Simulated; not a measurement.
# Sn2S4 at 8 levels of theory: results, times and hardware

Sn2S4 has 6 atoms, and is taken here as neutral and with spin multiplicity 1. A run at the CCSD(T)/def2-SVP level (124 basis functions) finished in 18 s, on 4 threads of an Arm Neoverse V1, building on an earlier run. Every run below took under a minute.

Neighbour distances: Sn–S 2.56 to 2.68 Å, S–S 2.15 Å. Single points, computed with an electronic-structure code. Settings: no search from other starts; core potential; started from an earlier run. Hardware for each run: 4 threads of an Arm Neoverse V1.

| Method | Basis | Energy (hartree) | Correlation energy (hartree) | HOMO–LUMO gap (eV) | Dipole (D) | Wall time | Notes |
| --- | --- | --- | --- | --- | --- | --- | --- |
| PBE-D4 | def2-TZVP (248 functions) | −2020.96093 | – | 2.36 | – | 4.4 s |  |
| B97M-V | def2-TZVP (248 functions) | −2021.19327 | – | 2.74 | – | 18 s |  |
| r²SCAN-D4 | def2-TZVP (248 functions) | −2021.66741 | – | 2.71 | 0.01 | 13 s | also forces |
| HF | def2-TZVP (248 functions) | −2017.02015 | – | 9.16 | – | 9.5 s |  |
| PBE0-D4 | def2-TZVP (248 functions) | −2021.08008 | – | 4.09 | – | 11 s |  |
| MP2 | def2-TZVP (248 functions) | −2018.32468 | −1.30451 | – | – | 11 s | 28 frozen orbitals |
| RPA@PBE | def2-TZVP (248 functions) | −2018.87073 | −1.94963 | – | – | 14 s | 28 frozen orbitals |
| CCSD(T) | def2-SVP (124 functions) | −2017.22537 | −0.77533 | – | – | 18 s | 28 frozen orbitals |

No ratio to PBE-D4/def2-TZVP is drawn for the higher levels, because of different settings or a start from an earlier run.

The CCSD(T)/def2-SVP run was launched with `dft run in.yaml --threads 4 --pin off --events-out ev --progress --plain --max-ram 4787MiB`.

Times are wall-clock times, each measured once on a shared host, where other jobs can slow it. The program was a development build of December 2026, and later builds may differ in speed. Results belong to these settings; their convergence is not shown here.
